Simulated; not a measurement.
# The cost of calculations on Zr2S5

Zr2S5 has 7 atoms, and is taken here with a charge of −1 and with spin multiplicity 2. A run at the RPA@PBE/def2-TZVPD level (310 basis functions) took 51 s, on 4 threads of an Arm Neoverse N1, building on an earlier run.

Neighbour distances: Zr–Zr 2.98 Å, Zr–S 2.28 to 2.54 Å, S–S 2.15 Å. Single points, computed with an electronic-structure code. Settings: def2-TZVPD (310 functions); unrestricted; no search from other starts; core potential; started from an earlier run. Hardware for each run: 4 threads of an Arm Neoverse N1.

| Method | Energy (hartree) | Correlation energy (hartree) | Wall time | Notes |
| --- | --- | --- | --- | --- |
| PBE-D4 | −2084.77502 | – | 31 s | also forces |
| revPBE-D4 | −2085.32071 | – | 26 s |  |
| r²SCAN-D4 | −2085.49474 | – | 67 s |  |
| HF | −2081.17139 | – | 38 s |  |
| PBE0-D4 | −2084.86355 | – | 50 s |  |
| B2PLYP | −2084.74083 | – | 65 s | 25 frozen orbitals |
| MP2 | −2082.65833 | −1.48695 | 47 s | 25 frozen orbitals |
| RPA@PBE | −2083.34218 | −2.30637 | 51 s | 25 frozen orbitals |

No ratio to PBE-D4 is drawn for the higher levels, since the runs differ in settings.

The RPA@PBE run was launched with `dft run in.yaml --threads 4 --pin off --events-out ev --progress --plain --max-ram 4787MiB`.

Times are wall-clock times, each measured once on a host shared with other jobs, which makes it rough. The times of the program are those of a development build of December 2026. The results hold for the settings shown, and need not be converged.
